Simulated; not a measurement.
# The cost of calculations on C3H3CaLi

C3H3CaLi has 8 atoms, and is taken here as neutral and with spin multiplicity 1. A run at the r²SCAN-D4/def2-SVP level (90 basis functions) needed 1.2 s, on 2 threads of an Intel Xeon Platinum 8488C (Sapphire Rapids). Every run below took under ten seconds.

Neighbour distances include: Ca–C 2.38 to 3.08 Å, Li–Ca 2.58 Å, C–C 1.22 to 1.46 Å, Li–C 2.24 to 2.40 Å. Single points, run with an electronic-structure code. Each one ran with 2 threads of an Intel Xeon Platinum 8488C (Sapphire Rapids).
- r²SCAN-D4 (def2-SVP, 90 functions; no search from other starts): 1.2 s; energy −800.83122 hartree
- HF (STO-3G, 36 functions): 0.16 s; energy −791.13816 hartree

No ratio is drawn from the two times, since the runs differ in settings.

The r²SCAN-D4/def2-SVP run was launched with `dft run input.yaml --threads 2 --pin off --max-ram 4350MiB --events-out events.jsonl --progress --plain --runs-dir runs`.

Times are wall-clock times, each measured once on a host shared with other jobs, which makes it rough. The program was a development build of December 2026, and later builds may differ in speed. Unless noted, its times include a search for a lower state from other starts. Results belong to these settings; their convergence is not shown here.
